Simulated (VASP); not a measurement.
# What PBE and r²SCAN cost for Be4TeO7

The system is a slab of composition Be4TeO7. A run at the r²SCAN level (12 atoms, 4×4×1 shifted k mesh) took 8.7 min in VASP, with 1 MPI rank on an Intel Xeon Platinum 8488C (Sapphire Rapids). Every run below took under ten minutes.

Cell: 12 atoms, edges of 5.324, 5.344 and 13.138 Å, angles of 90°, 90° and 60.2°. Single point with forces and stress, computed with VASP 6.6.1. Settings: plane waves to 580 eV with PAW (Be, O, Te); a 4×4×1 shifted k mesh; no spin polarisation. r²SCAN took 8.7 min with 1 MPI rank on an Intel Xeon Platinum 8488C (Sapphire Rapids). Result: gap 4.51 eV, largest force 0.246 eV/Å.

The time of r²SCAN includes a first step with PBE, which took 2.6 min.

Another structure of this composition: 12 atoms, edges of 5.253, 5.239 and 14.158 Å, angles of 90°, 90° and 63°. Single point with forces, stress and fields on a grid, run with VASP 6.6.1. Settings: plane waves to 520 eV with PAW (Be, O, Te); a 3×3×1 k mesh; no spin polarisation. PBE took 78 s with 1 MPI rank on an Intel Xeon 6975P-C (Granite Rapids). Result: gap 0.94 eV, largest force 11.582 eV/Å.

The forces show that the atoms are well away from equilibrium.

Each step of the r²SCAN run was launched with `mpirun -np 1 vasp_std > vasp.out`.

Times are wall-clock times, each measured once on a shared host, where other jobs can slow it. Gaps lie between the cell's highest filled and lowest empty level on the k mesh. The results hold for the settings shown, and need not be converged.
